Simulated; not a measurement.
# How long does HSE06 take for MgTi2O5?

The system is a crystal of composition MgTi2O5. A run at the HSE06 level (16 atoms, 4×4×2 k mesh) took 82 s, on one NVIDIA H100 GPU and 2 threads of an AMD EPYC 7R13 (Zen 3). Every run below took under five minutes.

Cell: 16 atoms, space group Cmc2_1, edges of 5.268, 5.268 and 9.850 Å, angles of 90°, 90° and 138.4°, 11.34 Å³ per atom. Single points with forces, stress and bands on a path, run with an electronic-structure code. Settings: no spin polarisation. Hardware for each run: one NVIDIA H100 GPU and 2 threads of an AMD EPYC 7R13 (Zen 3).

| Method | Basis | k mesh | Gap (eV) | Pressure (GPa) | Largest force (eV/Å) | Wall time |
| --- | --- | --- | --- | --- | --- | --- |
| PBE | PAW, 420 eV | 8×8×4 | 2.86 | 4.6 | 0.165 | 7.4 s |
| r²SCAN | PAW, 500 eV | 8×8×4 | 3.25 | 0.0 | 0.004 | 9.0 s |
| HSE06 | PAW, 420 eV | 4×4×2 | 4.52 | −2.0 | 0.329 | 82 s |
| PBE0 | PAW, 420 eV | 4×4×2 | 5.27 | −2.0 | 0.338 | 94 s |

No ratio to PBE is drawn for r²SCAN, HSE06 or PBE0, since the runs differ in settings.

Starting cell: 16 atoms, space group Cmc2_1, edges of 5.321, 5.321 and 9.946 Å, angles of 90°, 90° and 138.6°, 11.64 Å³ per atom. Relaxation of cell and atoms, run with an electronic-structure code. Settings: plane waves to 500 eV with PAW; a 6×6×2 k mesh; no spin polarisation. r²SCAN took 18 s on one NVIDIA H100 GPU and 2 threads of an AMD EPYC 7R13 (Zen 3). Result: relaxed volume 11.34 Å³/atom, gap 3.29 eV.

Each time is the wall time of a single run on a host shared with other jobs, which makes it rough. Other jobs may have used the GPU too. The program was a development build of December 2026, and later builds may differ in speed. Gaps are read on the k mesh, which can miss the band edges. Results belong to these settings; their convergence is not shown here.
